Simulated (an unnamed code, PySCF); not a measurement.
# What PBE and CCSD(T) cost for BSiH5

BSiH5 has 7 atoms, and is taken here with a charge of −1 and with spin multiplicity 2. A run at the CCSD(T)/def2-TZVPD level (125 basis functions) finished in 7.0 s in the unnamed code, on 4 threads of an Arm Neoverse V2, building on an earlier run.

Neighbour distances: B–Si 2.01 Å, Si–H 1.48 to 1.49 Å, B–H 1.19 Å. Single points, run with the unnamed code. Settings: def2-TZVPD (125 functions); unrestricted. Each one ran with 4 threads of an Arm Neoverse V2.

| Method | Energy (hartree) | Correlation energy (hartree) | Wall time | Notes |
| --- | --- | --- | --- | --- |
| PBE-D4 | −317.12742 | – | 1.1 s | no search from other starts; started from an earlier run |
| r²SCAN-D4 | −317.28439 | – | 2.0 s | no search from other starts; started from an earlier run |
| PBE0-D4 | −317.16798 | – | 1.1 s |  |
| CCSD(T) | −316.79104 | −0.30041 | 7.0 s | 6 frozen orbitals; no search from other starts; started from an earlier run |

No ratio to PBE-D4 is drawn for r²SCAN-D4, PBE0-D4 or CCSD(T), because of different settings or a start from an earlier run. The highest filled level lies above zero in at least one run, where the extra charge is then held only by the finite basis.

Another geometry was used too. Neighbour distances: B–Si 2.02 Å, Si–H 1.50 Å, B–H 1.21 Å. Single points, computed with PySCF 2.14.0 (with in-house routines). Settings: ma-def2-TZVP (106 functions); unrestricted. Each one ran with 1 thread of an Arm Neoverse V2.

| Method | Energy (hartree) | Correlation energy (hartree) | Notes |
| --- | --- | --- | --- |
| HF | −316.49290 | – | density fitting |
| M06-2X | −317.28476 | – | density fitting |
| MP2 | −316.73641 | −0.24350 | 6 frozen orbitals |
| CCSD(T) | −316.79003 | −0.29712 | 6 frozen orbitals |

No ratio to HF is drawn for M06-2X, MP2 or CCSD(T), since the runs differ in settings. The highest filled level lies above zero in at least one run, where the extra charge is then held only by the finite basis. MP2 gives 82 % of the correlation energy of CCSD(T).

The CCSD(T)/def2-TZVPD run was launched with `dft run in.yaml --threads 4 --pin off --events-out ev --progress --plain --max-ram 3916MiB`.

Each time is the wall time of a single run on a host shared with other jobs, which makes it rough. The times of the unnamed code are those of a development build of December 2026. Unless noted, its times include a search for a lower state from other starts. The results hold for the settings shown, and need not be converged.
